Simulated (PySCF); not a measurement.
# CH5NP2: results and run times by method

CH5NP2 (SMILES N#CP.P) has 9 atoms, and is taken here as neutral and with spin multiplicity 1. An NMR calculation at the PBE0/pcSseg-2 level (228 basis functions) took 27 s in PySCF, on 1 thread of an Arm Neoverse V1. Every run below took under a minute.

Neighbour distances: C–P 1.79 Å, C–N 1.16 Å, P–H 1.43 Å. No bond of normal length joins CH2NP and PH3, which come within 2.99 Å. TDDFT calculation with polarisability, computed with PySCF 2.14.0 (with in-house routines). Settings: def2-SVPD (128 functions); density fitting. CAM-B3LYP (6 singlets and 2 triplets) took 12 s on 1 thread of an Arm Neoverse V1. Result: lowest singlet excitation 6.29 eV, HOMO–LUMO gap 9.49 eV.

The geometry is the same as above. NMR calculation with field gradients, computed with PySCF 2.14.0 (with in-house routines). Settings: pcSseg-2 (228 functions); density fitting. PBE0 took 27 s on 1 thread of an Arm Neoverse V1. Result: mean C shielding 61.8 ppm, mean H shielding 28.37 ppm, HOMO–LUMO gap 6.98 eV.

Each time is the wall time of a single run on a shared host, where other jobs can slow it. The results hold for the settings shown, and need not be converged.
